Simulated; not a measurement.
Timings for GaGe2H3: HF and r²SCAN

GaGe2H3 has 6 atoms, and is taken here as neutral and with spin multiplicity 1. A run at the r²SCAN-D4/def2-SVP level (111 basis functions) took 2.0 s, on 2 threads of an Arm Neoverse V2. Every run below took under ten seconds.

Neighbour distances: Ge–Ge 2.45 Å, Ga–Ge 2.66 Å, Ge–H 1.64 Å. No bond of normal length joins GaGe2H, H and H, which come within 1.93 Å. Single points, run with an electronic-structure code. Each one ran with 2 threads of an Arm Neoverse V2.

Method     Basis                     Energy (hartree)  Wall time  Notes
r²SCAN-D4  def2-SVP (111 functions)  −6079.80939       2.0 s      no search from other starts
HF         STO-3G (57 functions)     −6005.86835       2.5 s

No cost ratio is given, since the runs differ in settings.

The r²SCAN-D4/def2-SVP run was launched with:
    dft run input.yaml --threads 2 --pin off --max-ram 4350MiB --events-out events.jsonl --progress --plain --runs-dir runs

Times are wall-clock times, each measured once on a shared host, where other jobs can slow it. The program was a development build of December 2026, and later builds may differ in speed. Unless noted, its times include a search for a lower state from other starts. The results hold for the settings shown, and need not be converged.
